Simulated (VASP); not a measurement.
# How long does r²SCAN take for Ti?

The system is a crystal of composition Ti. A run at the r²SCAN level (2 atoms, 5×5×3 k mesh) took 41 s in VASP, with 1 MPI rank on an AMD EPYC 9R45 (Zen 5).

Cell: 10 atoms, space group Cmcm, edges of 5.098, 8.060 and 4.568 Å, angles of 90°, 90° and 108.4°, 17.80 Å³ per atom. Single point with forces and stress, run with VASP 6.6.1. Settings: plane waves to 500 eV with PAW (Ti_sv); a 7×5×8 k mesh; no spin polarisation. PBE took 41 min with 1 MPI rank on a virtual AMD Turin. Result: no gap, pressure −2.7 GPa.

A busy host probably lengthened the run of PBE.

Another cell: 2 atoms, edges of 2.950, 2.950 and 4.680 Å, angles of 90°, 90° and 120°, 17.64 Å³ per atom. Single point with forces and stress, run with VASP 6.6.1. Settings: plane waves to 550 eV with PAW (Ti_sv); a 5×5×3 k mesh; no spin polarisation. r²SCAN took 41 s with 1 MPI rank on an AMD EPYC 9R45 (Zen 5). Result: no gap, pressure −1.8 GPa, largest force 0.033 eV/Å.

The time of r²SCAN includes a first step with PBE, which took 8.8 s.

Each step of the r²SCAN run was launched with `mpirun -np 1 vasp_std > vasp.out`.

Times are wall-clock times, each measured once on a shared host, where other jobs can slow it. The 5×5×3 mesh is coarse, and a denser one would cost more. Results belong to these settings; their convergence is not shown here.
